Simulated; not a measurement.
# C4H6O3SSi at 3 levels of theory: results, times and hardware

C4H6O3SSi (SMILES O=C1COC(S[SiH3])C1=O) has 15 atoms, and is taken here as neutral and with spin multiplicity 1. A run at the CCSD(T)/def2-SVP level (164 basis functions) finished in 71 s, on 4 threads of an Arm Neoverse V2. Every run below took under five minutes.

Neighbour distances include: Si–S 2.17 Å, C–S 1.88 Å, C–O 1.20 to 1.43 Å, C–C 1.52 to 1.55 Å. Single points, run with an electronic-structure code. Each one ran with 4 threads of an Arm Neoverse V2.

| Method | Basis | Energy (hartree) | Correlation energy (hartree) | Wall time | Notes |
| --- | --- | --- | --- | --- | --- |
| MP2 | def2-TZVPP (385 functions) | −1067.77986 | −1.61413 | 19 s | 17 frozen orbitals |
| CCSD(T) | def2-SVP (164 functions) | −1066.87288 | −1.39547 | 71 s | 17 frozen orbitals |

No cost ratio is given, since the runs differ in settings.

Another geometry was used too. Neighbour distances include: Si–S 2.17 Å, C–S 1.85 Å, C–O 1.20 to 1.42 Å, C–C 1.50 to 1.54 Å. Single point, run with an electronic-structure code. Settings: def2-SVP (164 functions); no search from other starts. r²SCAN-D4 took 2.8 s on 4 threads of an Arm Neoverse V2. Result: energy −1068.61102 hartree.

The CCSD(T)/def2-SVP run was launched with `dft run input.yaml --threads 4 --pin off --max-ram 7830MiB --events-out events.jsonl --progress --plain --runs-dir runs`.

Each time is the wall time of a single run on a shared host, where other jobs can slow it. The times of the program are those of a development build of December 2026. Unless noted, its times include a search for a lower state from other starts. The results hold for the settings shown, and need not be converged.
